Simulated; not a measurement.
K3Br at 2 levels of theory: results, times and hardware

The system is a crystal of composition K3Br. A relaxation of cell and atoms at the r²SCAN level (4 atoms, 4×4×4 k mesh) needed 36 s, on 1 thread of an Arm Neoverse V1.

Starting cell: 4 atoms, space group Pm-3m, edges of 5.148 Å, angles of 90°, 34.11 Å³ per atom. Relaxations of cell and atoms, run with an electronic-structure code. Settings: a 4×4×4 k mesh; no spin polarisation.

Method  Basis        Relaxed volume (Å³/atom)  Gap (eV)  Wall time  Hardware
PBE     PAW, 420 eV  49.45                     none      17 s       1 thread, AMD EPYC 7R43 (Zen 3)
r²SCAN  PAW, 500 eV  49.21                     none      36 s       1 thread, Arm Neoverse V1

No cost ratio is given, since the runs differ in hardware and settings.

The r²SCAN run was launched with:
    dft run input.yaml --threads 1 --pin off --max-ram 2560MiB --backend cpu --events-out ev --progress --plain --runs-dir out

Each time is the wall time of a single run on a shared host, where other jobs can slow it. The program was a development build of December 2026, and later builds may differ in speed. Results belong to these settings; their convergence is not shown here.
